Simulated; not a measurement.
Timings for BaNi2As2: PBE and r²SCAN

The system is a crystal of composition BaNi2As2. A run at the r²SCAN level (5 atoms, 8×8×8 k mesh) took 55 s, on 4 threads of an Intel Xeon 6975P-C (Granite Rapids).

Cell: 5 atoms, space group C2/m, edges of 6.529, 6.529 and 4.179 Å, angles of 108.1°, 108.1° and 37.1°, 20.32 Å³ per atom. Single points with forces and stress, run with an electronic-structure code. Settings: an 8×8×8 k mesh. Each one ran with 4 threads of an Intel Xeon 6975P-C (Granite Rapids).

Method  Basis        Gap (eV)  Pressure (GPa)  Largest force (eV/Å)  Wall time  Notes
PBE     PAW, 420 eV  none      0.0             0.004                 6.3 s      no spin polarisation
r²SCAN  PAW, 500 eV  none      −1.9            0.358                 55 s       spin-polarised; also populations and fields on a grid

No ratio is drawn from the two times, since the runs differ in settings.

The r²SCAN run was launched with:
    dft run input.yaml --threads 4 --pin off --max-ram 7168MiB --backend cpu --events-out ev --progress --plain --runs-dir out

Each time is the wall time of a single run on a shared host, where other jobs can slow it. The program was a development build of December 2026, and later builds may differ in speed. With spin, its times can include a search for a lower state. Some runs may not have reached the lowest state. Results belong to these settings; their convergence is not shown here.
